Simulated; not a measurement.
# Cd15Si16SbP32 at 2 levels of theory: results, times and hardware

The system is a supercell of composition Cd15Si16SbP32. A run at the HSE06 level (64 atoms, 1×1×1 shifted k mesh) needed 39 s, on one NVIDIA GB200 GPU and 8 threads of an Arm Neoverse V2.

Cell: 64 atoms, edges of 11.289, 11.289 and 10.501 Å, angles of 90°, 20.91 Å³ per atom. Single point with forces, populations and analysis of states, run with an electronic-structure code. Settings: plane waves to 420 eV with PAW; a 1×1×1 shifted k mesh; spin-polarised; symmetry off. HSE06 took 39 s on one NVIDIA GB200 GPU and 8 threads of an Arm Neoverse V2. Result: largest force 0.262 eV/Å.

At one k point in this cell, the results of HSE06 may be off.

Starting cell: 64 atoms, edges of 11.289, 11.289 and 10.501 Å, angles of 90°, 20.91 Å³ per atom. Its atoms' positions may differ from those above. Relaxation of the atoms, run with an electronic-structure code. Further output: populations. Settings: plane waves to 420 eV with PAW; a 1×1×1 shifted k mesh; spin-polarised; symmetry off. PBEsol took 7.8 s on one NVIDIA GB200 GPU and 8 threads of an Arm Neoverse V2. Result: gap 0.24 eV, net moment 1.00 μB.

The HSE06 run was launched with `dft run in.yaml --threads 8 --pin off --max-ram 118750MiB --runs-dir r --events-out ev --progress --plain --backend cuda --devices 0, --max-vram 170GiB`.

Each time is the wall time of a single run on a shared host, where other jobs can slow it. Other jobs may have used the GPU too. The program was a development build of December 2026, and later builds may differ in speed. With spin, its times can include a search for a lower state. Gaps lie between the cell's highest filled and lowest empty level on the k mesh. The results hold for the settings shown, and need not be converged.
